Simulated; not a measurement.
Timings for BSiNH5F: BLYP, CCSD(T) and more

BSiNH5F (SMILES NB(F)[SiH3]) has 9 atoms, and is taken here as neutral and with spin multiplicity 1. A run at the CCSD(T)/def2-TZVPP level (205 basis functions) finished in 70 s, on 2 threads of an Arm Neoverse V2. Every run below took under five minutes.

Neighbour distances include: B–Si 2.03 Å, B–F 1.34 Å, B–N 1.39 Å, Si–H 1.49 Å. Single points, computed with an electronic-structure code. Each one ran with 2 threads of an Arm Neoverse V2.

Method     Basis                       Energy (hartree)  Correlation energy (hartree)  HOMO–LUMO gap (eV)  Dipole (D)  Wall time  Notes
BLYP-D4    def2-TZVPP (205 functions)  −472.09170        –                             5.96                –           1.9 s
revPBE-D4  def2-TZVPP (205 functions)  −472.01958        –                             5.94                –           1.9 s
B97M-V     def2-TZVPP (205 functions)  −472.01707        –                             6.45                –           8.5 s
r²SCAN-D4  def2-TZVPP (205 functions)  −472.00929        –                             6.45                2.53        4.5 s      also forces
HSE06-D4   def2-TZVPP (205 functions)  −471.79407        –                             7.37                –           2.8 s
PBE0-D4    def2-TZVPP (205 functions)  −471.81002        –                             8.16                –           2.5 s
ωB97X-V    def2-TZVPP (205 functions)  −472.02273        –                             12.72               –           7.5 s
B2PLYP     def2-TZVPP (205 functions)  −471.88168        –                             –                   –           4.4 s      8 frozen orbitals
MP2        def2-QZVPP (391 functions)  −471.36396        −0.74219                      –                   –           17 s       8 frozen orbitals
RPA@PBE    def2-TZVPP (205 functions)  −471.69610        −1.14196                      –                   –           4.4 s      8 frozen orbitals
CCSD(T)    def2-TZVPP (205 functions)  −471.35290        −0.74841                      –                   –           70 s       8 frozen orbitals

At the same numerical settings on the same kind of machine, B2PLYP/def2-TZVPP took about 2.2 times as long as BLYP-D4/def2-TZVPP, RPA@PBE/def2-TZVPP about 2.3 times and CCSD(T)/def2-TZVPP about 36 times. No ratio to BLYP-D4/def2-TZVPP is drawn for r²SCAN-D4/def2-TZVPP or MP2/def2-QZVPP, since the runs differ in settings.

The CCSD(T)/def2-TZVPP run was launched with:
    dft run in.yaml --threads 2 --pin off --events-out ev --progress --plain --max-ram 4352MiB

Each time is the wall time of a single run on a shared host, where other jobs can slow it. The program was a development build of December 2026, and later builds may differ in speed. Unless noted, its times include a search for a lower state from other starts. Results belong to these settings; their convergence is not shown here.
